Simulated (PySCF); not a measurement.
# Timings for C5H9P: CAM-B3LYP and PBE0

C5H9P (SMILES CC1=C(C)P1C) has 15 atoms, and is taken here as neutral and with spin multiplicity 1. An NMR calculation at the PBE0/pcSseg-1 level (154 basis functions) finished in 21 s in PySCF, on 1 thread of an Intel Xeon Platinum 8581C (Emerald Rapids). Every run below took under a minute.

Neighbour distances: C–P 1.84 to 1.88 Å, C–C 1.31 to 1.47 Å, C–H 1.09 Å. NMR calculations with field gradients, computed with PySCF 2.14.0 (with in-house routines). Settings: density fitting.
- CAM-B3LYP (STO-3G, 43 functions; continuum solvent, water): 5.2 s on 1 thread of an Arm Neoverse V2; mean C shielding 184.6 ppm, mean H shielding 31.93 ppm, HOMO–LUMO gap 10.49 eV
- PBE0 (pcSseg-1, 154 functions; also fields on a grid): 21 s on 1 thread of an Intel Xeon Platinum 8581C (Emerald Rapids); mean C shielding 126.4 ppm, mean H shielding 29.96 ppm, HOMO–LUMO gap 6.64 eV

No cost ratio is given, since the runs differ in hardware and settings.

Times are wall-clock times, each measured once on a shared host, where other jobs can slow it. Results belong to these settings; their convergence is not shown here.
